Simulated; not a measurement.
# AlB2H5O: results and run times by method

AlB2H5O (SMILES B[O][AlH][BH2]) has 9 atoms, and is taken here as neutral and with spin multiplicity 1. A run at the CCSD(T)/def2-TZVPP level (205 basis functions) needed 41 s, on 2 threads of an Arm Neoverse V2.

Neighbour distances include: Al–O 1.69 Å, Al–B 2.12 Å, B–O 1.33 Å, Al–H 1.59 Å. Single points, computed with an electronic-structure code. Hardware for each run: 2 threads of an Arm Neoverse V2.

| Method | Basis | Energy (hartree) | Correlation energy (hartree) | HOMO–LUMO gap (eV) | Dipole (D) | Wall time | Notes |
| --- | --- | --- | --- | --- | --- | --- | --- |
| LDA | def2-TZVPP (205 functions) | −368.22522 | – | 2.60 | – | 1.1 s |  |
| BLYP-D4 | def2-TZVPP (205 functions) | −370.41413 | – | 2.97 | – | 1.9 s |  |
| B97M-V | def2-TZVPP (205 functions) | −370.38447 | – | 3.38 | – | 8.0 s |  |
| r²SCAN-D4 | def2-TZVPP (205 functions) | −370.33678 | – | 3.51 | 1.44 | 4.3 s | also forces |
| HSE06-D4 | def2-TZVPP (205 functions) | −370.15385 | – | 4.33 | – | 2.4 s |  |
| PBE0-D4 | def2-TZVPP (205 functions) | −370.16799 | – | 5.11 | – | 2.1 s |  |
| ωB97X-V | def2-TZVPP (205 functions) | −370.36685 | – | 9.70 | – | 7.0 s |  |
| PBE-QIDH | def2-TZVPP (205 functions) | −370.05927 | – | – | – | 4.0 s | 8 frozen orbitals |
| MP2 | def2-QZVPP (391 functions) | −369.72533 | −0.54455 | – | – | 13 s | 8 frozen orbitals |
| RPA@PBE | def2-TZVPP (205 functions) | −370.02728 | −0.90521 | – | – | 5.0 s | 8 frozen orbitals |
| CCSD(T) | def2-TZVPP (205 functions) | −369.73516 | −0.56818 | – | – | 41 s | 8 frozen orbitals |

On like hardware and at like settings, PBE-QIDH/def2-TZVPP took about 3.8 times as long as LDA/def2-TZVPP, RPA@PBE/def2-TZVPP about 4.8 times and CCSD(T)/def2-TZVPP about 39 times. No ratio to LDA/def2-TZVPP is drawn for r²SCAN-D4/def2-TZVPP or MP2/def2-QZVPP, since the runs differ in settings.

The CCSD(T)/def2-TZVPP run was launched with `dft run in.yaml --threads 2 --pin off --events-out ev --progress --plain --max-ram 4352MiB`.

Each time is the wall time of a single run on a host shared with other jobs, which makes it rough. The times of the program are those of a development build of December 2026. Unless noted, its times include a search for a lower state from other starts. Results belong to these settings; their convergence is not shown here.
